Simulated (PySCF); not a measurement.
How long does PBE0 take for C6H6N2?

C6H6N2 (SMILES c1cc2[nH]ccc2[nH]1) has 14 atoms, and is taken here as neutral and with spin multiplicity 1. An NMR calculation at the PBE0/pcSseg-1 level (166 basis functions) finished in 42 s in PySCF, on 1 thread of an Intel Xeon at 2.5 GHz.

Neighbour distances: C–N 1.37 to 1.38 Å, C–C 1.38 to 1.42 Å, N–H 1.01 Å, C–H 1.09 Å. TDDFT calculation with polarisability, computed with PySCF 2.14.0 (with in-house routines). Settings: def2-SVPD (208 functions); density fitting; continuum solvent, water. CAM-B3LYP (6 singlets) took 68 s on 1 thread of an Intel Xeon at 2.5 GHz. Result: lowest singlet excitation 5.43 eV, HOMO–LUMO gap 8.21 eV.

The geometry is the same as above. NMR calculation, run with PySCF 2.14.0 (with in-house routines). Settings: pcSseg-1 (166 functions); density fitting; continuum solvent, water. PBE0 took 42 s on 1 thread of an Intel Xeon at 2.5 GHz. Result: mean C shielding 69.2 ppm, mean H shielding 24.26 ppm, HOMO–LUMO gap 6.07 eV.

Times are wall-clock times, each measured once on a host shared with other jobs, which makes it rough. Results belong to these settings; their convergence is not shown here.
